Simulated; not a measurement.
C2H6FNSn at 11 levels of theory: results, times and hardware

C2H6FNSn (SMILES N=C(F)[CH2][SnH3]) has 11 atoms, and is taken here as neutral and with spin multiplicity 1. A run at the CCSD(T)/def2-TZVPP level (258 basis functions) finished in 2.3 min, on 4 threads of an Intel Xeon Platinum 8488C (Sapphire Rapids). Every run below took under five minutes.

Neighbour distances include: Sn–C 2.17 Å, C–F 1.36 Å, C–N 1.25 Å, C–C 1.47 Å. Single points, run with an electronic-structure code. Settings: core potential. Hardware for each run: 4 threads of an Intel Xeon Platinum 8488C (Sapphire Rapids).

Method      Basis                       Energy (hartree)  Correlation energy (hartree)  HOMO–LUMO gap (eV)  Dipole (D)  Wall time  Notes
LDA         def2-TZVPP (258 functions)  −446.62137        –                             5.39                –           0.95 s
BLYP-D4     def2-TZVPP (258 functions)  −448.68252        –                             5.47                –           1.4 s
B97M-V      def2-TZVPP (258 functions)  −448.74838        –                             6.17                –           4.0 s
r²SCAN-D4   def2-TZVPP (258 functions)  −448.74824        –                             6.08                1.38        2.5 s      also forces
HSE06-D4    def2-TZVPP (258 functions)  −448.52697        –                             6.97                –           2.2 s
PBE0-D4     def2-TZVPP (258 functions)  −448.54080        –                             7.73                –           1.9 s
r²SCANh-D4  def2-TZVPP (258 functions)  −448.72389        –                             6.90                –           2.7 s
PBE-QIDH    def2-TZVPP (258 functions)  −448.30476        –                             –                   –           3.9 s      8 frozen orbitals
MP2         def2-QZVPP (490 functions)  −447.93151        −1.38726                      –                   –           16 s       8 frozen orbitals
RPA@PBE     def2-TZVPP (258 functions)  −448.19084        −1.72708                      –                   –           4.2 s      8 frozen orbitals
CCSD(T)     def2-TZVPP (258 functions)  −447.71542        −1.18310                      –                   –           2.3 min    8 frozen orbitals

On like hardware and at like settings, PBE-QIDH/def2-TZVPP took about 2.9 times as long as BLYP-D4/def2-TZVPP, RPA@PBE/def2-TZVPP about 3.1 times and CCSD(T)/def2-TZVPP about 100 times. No ratio to BLYP-D4/def2-TZVPP is drawn for r²SCAN-D4/def2-TZVPP or MP2/def2-QZVPP, since the runs differ in settings.

The CCSD(T)/def2-TZVPP run was launched with:
    dft run in.yaml --threads 4 --pin off --events-out ev --progress --plain --max-ram 10444MiB

Times are wall-clock times, each measured once on a shared host, where other jobs can slow it. The program was a development build of December 2026, and later builds may differ in speed. Unless noted, its times include a search for a lower state from other starts. The results hold for the settings shown, and need not be converged.
